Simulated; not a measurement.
# The cost of calculations on CoSi3

The system is a crystal of composition CoSi3. A run at the r²SCAN level (4 atoms, 12×12×12 k mesh) took 11 s, on 1 thread of an Arm Neoverse V2. Every run below took under a minute.

Cell: 4 atoms, space group Pm-3m, edges of 3.687 Å, angles of 90°, 12.53 Å³ per atom. Single points with forces and stress, run with an electronic-structure code. Settings: a 12×12×12 k mesh; no spin polarisation. Hardware for each run: 1 thread of an Arm Neoverse V2.

| Method | Basis | Gap (eV) | Pressure (GPa) | Wall time |
| --- | --- | --- | --- | --- |
| PBE | PAW, 420 eV | none | 0.0 | 4.0 s |
| r²SCAN | PAW, 500 eV | none | −6.1 | 11 s |

No cost ratio is given, since the runs differ in settings.

The r²SCAN run was launched with `dft run input.yaml --threads 1 --pin off --max-ram 2560MiB --backend cpu --events-out ev --progress --plain --runs-dir out`.

Each time is the wall time of a single run on a shared host, where other jobs can slow it. The times of the program are those of a development build of December 2026. The results hold for the settings shown, and need not be converged.
